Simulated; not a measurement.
# What PBE and RPA@PBE cost for HfSe2

HfSe2 has 3 atoms, and is taken here as neutral and with spin multiplicity 3, which need not be its ground state. A run at the RPA@PBE/def2-TZVP level (136 basis functions) finished in 1.8 s, on 4 threads of an AMD EPYC 9R45 (Zen 5), building on an earlier run.

Neighbour distances: Hf–Se 2.40 Å. Single points, computed with an electronic-structure code. Settings: def2-TZVP (136 functions); unrestricted; no search from other starts; core potential; started from an earlier run. Each run used 4 threads of an AMD EPYC 9R45 (Zen 5).

| Method | Energy (hartree) | Correlation energy (hartree) | Wall time | Notes |
| --- | --- | --- | --- | --- |
| PBE-D4 | −4850.46803 | – | 0.95 s |  |
| revPBE-D4 | −4850.82357 | – | 0.95 s |  |
| r²SCAN-D4 | −4851.15723 | – | 2.4 s |  |
| CAM-B3LYP-D4 | −4851.34365 | – | 2.0 s |  |
| HSE06-D4 | −4850.58155 | – | 1.7 s |  |
| PBE0-D4 | −4850.57534 | – | 1.6 s |  |
| RPA@PBE | −4848.30502 | −1.17069 | 1.8 s | 18 frozen orbitals |

No ratio to PBE-D4 is drawn for the higher levels, because of a start from an earlier run.

The RPA@PBE run was launched with `dft run in.yaml --threads 4 --pin off --events-out ev --progress --plain --max-ram 3916MiB`.

Times are wall-clock times, each measured once on a shared host, where other jobs can slow it. The times of the program are those of a development build of December 2026. Results belong to these settings; their convergence is not shown here.
